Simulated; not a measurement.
# How long does r²SCAN take for C2H5Al2?

C2H5Al2 (SMILES [AlH2][C]=[CH][AlH2]) has 9 atoms, and is taken here as neutral and with spin multiplicity 2. A run at the r²SCAN-D4/def2-SVP level (89 basis functions) needed 2.8 s, on 2 threads of an Arm Neoverse V2.

Neighbour distances: Al–C 1.95 to 2.02 Å, C–C 1.31 Å, Al–H 1.54 to 1.56 Å, C–H 1.09 Å. Single points, computed with an electronic-structure code. Settings: unrestricted. Each one ran with 2 threads of an Arm Neoverse V2.

| Method | Basis | Energy (hartree) | Wall time | Notes |
| --- | --- | --- | --- | --- |
| r²SCAN-D4 | def2-SVP (89 functions) | −563.63474 | 2.8 s | no search from other starts |
| HF | STO-3G (33 functions) | −555.62239 | 0.18 s |  |

No cost ratio is given, since the runs differ in settings. ⟨S²⟩ of the unrestricted determinant reaches 1.04, against 0.75 for a pure spin state.

The r²SCAN-D4/def2-SVP run was launched with `dft run input.yaml --threads 2 --pin off --max-ram 4350MiB --events-out events.jsonl --progress --plain --runs-dir runs`.

Each time is the wall time of a single run on a shared host, where other jobs can slow it. The program was a development build of December 2026, and later builds may differ in speed. Unless noted, its times include a search for a lower state from other starts. The results hold for the settings shown, and need not be converged.
